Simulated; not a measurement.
# How long does PBE0 take for GaAlSi2H7F?

GaAlSi2H7F has 12 atoms, and is taken here with a charge of −1 and with spin multiplicity 2. A run at the PBE0/def2-TZVPD level (286 basis functions) needed 13 s, on one NVIDIA H100 GPU and 2 threads of an AMD EPYC 7R13 (Zen 3).

Neighbour distances include: Ga–Al 2.51 Å, Si–Si 2.35 Å, Al–Si 2.46 Å, Al–F 1.65 Å. Single points with forces, run with an electronic-structure code. Settings: unrestricted.

| Method | Basis | Energy (hartree) | Wall time | Hardware |
| --- | --- | --- | --- | --- |
| PBE0 | def2-TZVPD (286 functions) | −2849.76485 | 13 s | 1 × NVIDIA H100 + 2 threads, AMD EPYC 7R13 (Zen 3) |
| ωB97 | cc-pVTZ-DK (273 functions) | −2871.38365 | 19 s | 1 × NVIDIA H100 + 2 threads, AMD EPYC 7R13 (Zen 3) |
| ωB97X-V | def2-TZVP (232 functions) | −2850.12151 | 81 s | 2 threads, AMD EPYC 7R13 (Zen 3) |

No ratio to PBE0/def2-TZVPD is drawn for ωB97/cc-pVTZ-DK or ωB97X-V/def2-TZVP, since the runs differ in hardware or settings.

The PBE0/def2-TZVPD run was launched with `dft run in.yaml --threads 2 --pin off --events-out ev --progress --plain --max-ram 32768MiB --backend cuda --devices 0, --max-vram 18GiB`.

Each time is the wall time of a single run on a shared host, where other jobs can slow it. Other jobs may have used the GPU too. The program was a development build of December 2026, and later builds may differ in speed. Unless noted, its times include a search for a lower state from other starts. The results hold for the settings shown, and need not be converged.
